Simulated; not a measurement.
Timings for BSiH3O4F2: LDA, CCSD(T) and more

BSiH3O4F2 (SMILES O[Si](O)(O)OB(F)F) has 11 atoms, and is taken here as neutral and with spin multiplicity 1. A run at the CCSD(T)/def2-SVP level (131 basis functions) finished in 33 s, on 4 threads of an Arm Neoverse V1.

Neighbour distances: Si–O 1.62 to 1.65 Å, B–F 1.32 to 1.33 Å, B–O 1.34 Å, O–H 0.96 Å. Single points, computed with an electronic-structure code. Hardware for each run: 4 threads of an Arm Neoverse V1.

Method     Basis                       Energy (hartree)  Correlation energy (hartree)  HOMO–LUMO gap (eV)  Dipole (D)  Wall time  Notes
LDA        def2-TZVPP (301 functions)  −812.55862        –                             6.83                –           7.0 s
revPBE-D4  def2-TZVPP (301 functions)  −817.15297        –                             6.81                –           6.0 s
B97M-V     def2-TZVPP (301 functions)  −817.16203        –                             7.54                –           18 s
r²SCAN-D4  def2-TZVPP (301 functions)  −817.12720        –                             7.86                2.12        12 s       also forces
HSE06-D4   def2-TZVPP (301 functions)  −816.69810        –                             8.67                –           9.0 s
PBE0-D4    def2-TZVPP (301 functions)  −816.72732        –                             9.45                –           9.5 s
ωB97X-V    def2-TZVPP (301 functions)  −817.16295        –                             13.84               –           16 s
PBE-QIDH   def2-TZVPP (301 functions)  −816.58110        –                             –                   –           16 s       12 frozen orbitals
MP2        def2-TZVPP (301 functions)  −816.01677        −1.63987                      –                   –           9.5 s      12 frozen orbitals
RPA@PBE    def2-TZVPP (301 functions)  −816.74778        −2.46665                      –                   –           15 s       12 frozen orbitals
CCSD(T)    def2-SVP (131 functions)    −814.89941        −1.31258                      –                   –           33 s       12 frozen orbitals

With matching settings and hardware, PBE-QIDH/def2-TZVPP took about 2.6 times as long as revPBE-D4/def2-TZVPP, MP2/def2-TZVPP about 1.6 times and RPA@PBE/def2-TZVPP about 2.4 times. No ratio to revPBE-D4/def2-TZVPP is drawn for r²SCAN-D4/def2-TZVPP or CCSD(T)/def2-SVP, since the runs differ in settings.

The CCSD(T)/def2-SVP run was launched with:
    dft run in.yaml --threads 4 --pin off --events-out ev --progress --plain --max-ram 11315MiB

Each time is the wall time of a single run on a host shared with other jobs, which makes it rough. The times of the program are those of a development build of December 2026. Unless noted, its times include a search for a lower state from other starts. The results hold for the settings shown, and need not be converged.
